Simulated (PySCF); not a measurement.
# What ωB97X-D and B3LYP cost for CH7GeNOSi2

CH7GeNOSi2 (SMILES N#C[SiH2]O[SiH2][GeH3]) has 13 atoms, and is taken here as neutral and with spin multiplicity 1. A run at the B3LYP/def2-SVP level (145 basis functions) finished in 7.7 s in PySCF, on 1 thread of an Arm Neoverse V1. Every run below took under a minute.

Neighbour distances include: Ge–Si 2.33 Å, Si–O 1.61 to 1.64 Å, Si–C 1.87 Å, C–N 1.15 Å. NMR calculation, run with PySCF 2.14.0 (with in-house routines). Settings: pcSseg-1 (175 functions); density fitting; continuum solvent, benzene. ωB97X-D took 29 s on 1 thread of an Arm Neoverse V1. Result: mean C shielding 56.2 ppm, mean H shielding 27.33 ppm, HOMO–LUMO gap 10.84 eV.

The geometry is the same as above. Single point, computed with PySCF 2.14.0 (with in-house routines). Settings: def2-SVP (145 functions); density fitting; continuum solvent, benzene. B3LYP took 7.7 s on 1 thread of an Arm Neoverse V1. Result: energy −2827.84272 hartree, HOMO–LUMO gap 6.93 eV, dipole 3.23 D.

Times are wall-clock times, each measured once on a shared host, where other jobs can slow it. The results hold for the settings shown, and need not be converged.
